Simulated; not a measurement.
# The cost of calculations on PbS2

PbS2 has 3 atoms, and is taken here with a charge of −1 and with spin multiplicity 2. A run at the CCSD(T)/def2-TZVPPD level (158 basis functions) needed 18 s, on 4 threads of an Arm Neoverse V2, building on an earlier run. Every run below took under a minute.

Neighbour distances: Pb–S 2.63 Å, S–S 2.13 Å. Single points, run with an electronic-structure code. Settings: unrestricted; no search from other starts; core potential; started from an earlier run. Hardware for each run: 4 threads of an Arm Neoverse V2.
- LDA (def2-TZVPD, 148 functions): 1.1 s; energy −986.40975 hartree
- PBE-D4 (def2-TZVPD, 148 functions; also forces): 2.3 s; energy −989.09350 hartree
- r²SCAN-D4 (def2-TZVPD, 148 functions): 6.0 s; energy −989.42997 hartree
- PBE0-D4 (def2-TZVPD, 148 functions): 3.3 s; energy −989.11754 hartree
- ωB97X-V (def2-TZVPD, 148 functions): 8.0 s; energy −989.22661 hartree
- CCSD(T) (def2-TZVPPD, 158 functions; 14 frozen orbitals): 18 s; energy −987.77578 hartree, correlation energy −0.77113 hartree

No ratio to PBE-D4/def2-TZVPD is drawn for the higher levels, since the runs differ in settings. The highest filled level lies above zero in at least one run, where the extra charge is then held only by the finite basis.

The CCSD(T)/def2-TZVPPD run was launched with `dft run in.yaml --threads 4 --pin off --events-out ev --progress --plain --max-ram 3916MiB`.

Each time is the wall time of a single run on a host shared with other jobs, which makes it rough. The program was a development build of December 2026, and later builds may differ in speed. Results belong to these settings; their convergence is not shown here.
